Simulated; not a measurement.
# What PBE and RPA@PBE cost for Y4

Y4 has 4 atoms, and is taken here with a charge of −1 and with spin multiplicity 2. A run at the RPA@PBE/def2-TZVPD level (160 basis functions) took 18 s, on 4 threads of an Arm Neoverse V1, building on an earlier run.

Neighbour distances: Y–Y 3.19 to 3.28 Å. Single points, computed with an electronic-structure code. Settings: unrestricted; no search from other starts. Each one ran with 4 threads of an Arm Neoverse V1.

| Method | Basis | Energy (hartree) | Correlation energy (hartree) | Wall time | Notes |
| --- | --- | --- | --- | --- | --- |
| PBE-D4 | def2-TZVPD (160 functions) | −153.16117 | – | 24 s | core potential; started from an earlier run |
| revPBE-D4 | def2-TZVPD (160 functions) | −153.26481 | – | 24 s | core potential; started from an earlier run |
| B97M-V | def2-TZVPD (160 functions) | −153.16195 | – | 2.0 min | core potential; started from an earlier run |
| r²SCAN-D4 | def2-TZVPD (160 functions) | −153.17035 | – | 1.7 min | core potential; started from an earlier run; also forces |
| HF | STO-3G (108 functions) | −13189.55801 | – | 22 s |  |
| PBE0-D4 | def2-TZVPD (160 functions) | −153.07208 | – | 26 s | core potential; started from an earlier run |
| ωB97M-V | def2-TZVPD (160 functions) | −152.76172 | – | 2.5 min | core potential; started from an earlier run |
| ωB97X-V | def2-TZVPD (160 functions) | −152.93880 | – | 1.8 min | core potential; started from an earlier run |
| MP2 | def2-TZVPD (160 functions) | −152.23391 | −0.85245 | 8.5 s | no frozen orbitals; core potential; started from an earlier run |
| RPA@PBE | def2-TZVPD (160 functions) | −152.77616 | −1.56145 | 18 s | no frozen orbitals; core potential; started from an earlier run |

No ratio to PBE-D4/def2-TZVPD is drawn for the higher levels, because of different settings or a start from an earlier run. The highest filled level lies above zero in at least one run, where the extra charge is then held only by the finite basis. ⟨S²⟩ of the unrestricted determinant reaches 5.35, against 0.75 for a pure spin state.

The RPA@PBE/def2-TZVPD run was launched with `dft run in.yaml --threads 4 --pin off --events-out ev --progress --plain --max-ram 3916MiB`.

Each time is the wall time of a single run on a host shared with other jobs, which makes it rough. The times of the program are those of a development build of December 2026. The results hold for the settings shown, and need not be converged.
